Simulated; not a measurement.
# What HF and r²SCAN cost for C5H4ClNSi

C5H4ClNSi (SMILES N#C[SiH]1C=CC=C1Cl) has 12 atoms, and is taken here as neutral and with spin multiplicity 1. A run at the r²SCAN-D4/def2-SVP level (140 basis functions) needed 10 s, on 2 threads of an Intel Xeon at 2.5 GHz (Skylake/Cascade Lake). Every run below took under a minute.

Neighbour distances include: C–Cl 1.71 Å, Si–C 1.87 to 1.91 Å, C–N 1.14 Å, C–C 1.34 to 1.45 Å. Single points, computed with an electronic-structure code. Hardware for each run: 2 threads of an Intel Xeon at 2.5 GHz (Skylake/Cascade Lake).
- r²SCAN-D4 (def2-SVP, 140 functions; no search from other starts): 10 s; energy −996.71575 hartree, HOMO–LUMO gap 3.06 eV
- HF (STO-3G, 52 functions): 2.1 s; energy −983.23421 hartree

No ratio is drawn from the two times, since the runs differ in settings.

The r²SCAN-D4/def2-SVP run was launched with `dft run input.yaml --threads 2 --pin off --max-ram 5220MiB --events-out events.jsonl --progress --plain --runs-dir runs`.

Each time is the wall time of a single run on a shared host, where other jobs can slow it. The times of the program are those of a development build of December 2026. Unless noted, its times include a search for a lower state from other starts. Results belong to these settings; their convergence is not shown here.
